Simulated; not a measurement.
MgSiH3S at 6 levels of theory: results, times and hardware

MgSiH3S has 6 atoms, and is taken here with a charge of +1 and with spin multiplicity 1. A run at the CCSD(T)/def2-TZVPP level (158 basis functions) needed 28 s, on 2 threads of an Arm Neoverse V1. Every run below took under a minute.

Neighbour distances: Si–S 2.40 Å, Mg–Si 2.65 Å, S–H 1.35 Å, Si–H 1.53 Å. Single points, computed with an electronic-structure code. Settings: def2-TZVPP (158 functions). Each one ran with 2 threads of an Arm Neoverse V1.

Method     Energy (hartree)  Correlation energy (hartree)  HOMO–LUMO gap (eV)  Wall time  Notes
PBE-D4     −888.86817        –                             –                   1.6 s
r²SCAN-D4  −889.21689        –                             –                   4.0 s
B3LYP-D4   −889.37542        –                             –                   2.6 s
PBE0-D4    −888.94047        –                             3.37                2.4 s
ωB97M-V    −889.24094        –                             –                   9.0 s
CCSD(T)    −888.12026        −0.55371                      –                   28 s       11 frozen orbitals

With matching settings and hardware, r²SCAN-D4 took about 2.5 times as long as PBE-D4, ωB97M-V about 5.6 times and CCSD(T) about 17 times.

The CCSD(T) run was launched with:
    dft run in.yaml --threads 2 --pin off --events-out ev --progress --plain --max-ram 4352MiB

Times are wall-clock times, each measured once on a shared host, where other jobs can slow it. The times of the program are those of a development build of December 2026. Unless noted, its times include a search for a lower state from other starts. The results hold for the settings shown, and need not be converged.
